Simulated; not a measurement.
# What HF and r²SCAN cost for C2H5CaClSi

C2H5CaClSi has 10 atoms, and is taken here as neutral and with spin multiplicity 1. A run at the r²SCAN-D4/def2-SVP level (113 basis functions) took 2.4 s, on 2 threads of an Arm Neoverse V2. Every run below took under ten seconds.

Neighbour distances include: Ca–Cl 2.56 Å, Ca–Si 3.13 Å, Si–Cl 2.16 Å, Ca–C 2.32 Å. Single points, computed with an electronic-structure code. Hardware for each run: 2 threads of an Arm Neoverse V2.
- r²SCAN-D4 (def2-SVP, 113 functions; no search from other starts): 2.4 s; energy −1505.96287 hartree
- HF (STO-3G, 46 functions): 0.20 s; energy −1487.79673 hartree

No ratio is drawn from the two times, since the runs differ in settings.

The r²SCAN-D4/def2-SVP run was launched with `dft run input.yaml --threads 2 --pin off --max-ram 4350MiB --events-out events.jsonl --progress --plain --runs-dir runs`.

Each time is the wall time of a single run on a host shared with other jobs, which makes it rough. The program was a development build of December 2026, and later builds may differ in speed. Unless noted, its times include a search for a lower state from other starts. Results belong to these settings; their convergence is not shown here.
